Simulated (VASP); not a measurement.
# K2SnSi3O9 at 2 levels of theory: results, times and hardware

The system is a periodic cell of composition K2SnSi3O9. A run at the r²SCAN level (30 atoms, 4×4×3 k mesh) needed 22 min in VASP, with 1 MPI rank on an AMD EPYC 9R45 (Zen 5).

Cell: 30 atoms, space group P6_3/m, edges of 6.969, 6.969 and 10.171 Å, angles of 90°, 90° and 120°, 14.26 Å³ per atom. Single points with forces, stress and field gradients, computed with VASP 6.6.1. Settings: plane waves to 520 eV with PAW (K_sv, O, Si, Sn_d); a 4×4×3 k mesh; no spin polarisation.

| Method | Gap (eV) | Pressure (GPa) | Largest force (eV/Å) | Wall time | Hardware |
| --- | --- | --- | --- | --- | --- |
| PBE | 3.82 | 0.0 | 0.011 | 88 s | 1 × NVIDIA H100 + 1 MPI rank, AMD EPYC 7R13 (Zen 3) |
| r²SCAN | 4.51 | −4.7 | 0.368 | 22 min | 1 MPI rank, AMD EPYC 9R45 (Zen 5) |

No cost ratio is given, since the runs differ in hardware and settings. The gap is 0.69 eV wider with r²SCAN than with PBE. The time of r²SCAN includes a first step with PBE, which took 5.0 min.

Each step of the r²SCAN run was launched with `mpirun -np 1 vasp_std > vasp.out`.

Each time is the wall time of a single run on a shared host, where other jobs can slow it. Other jobs may have used the GPU too. Gaps are read on the k mesh, which can miss the band edges. Results belong to these settings; their convergence is not shown here.
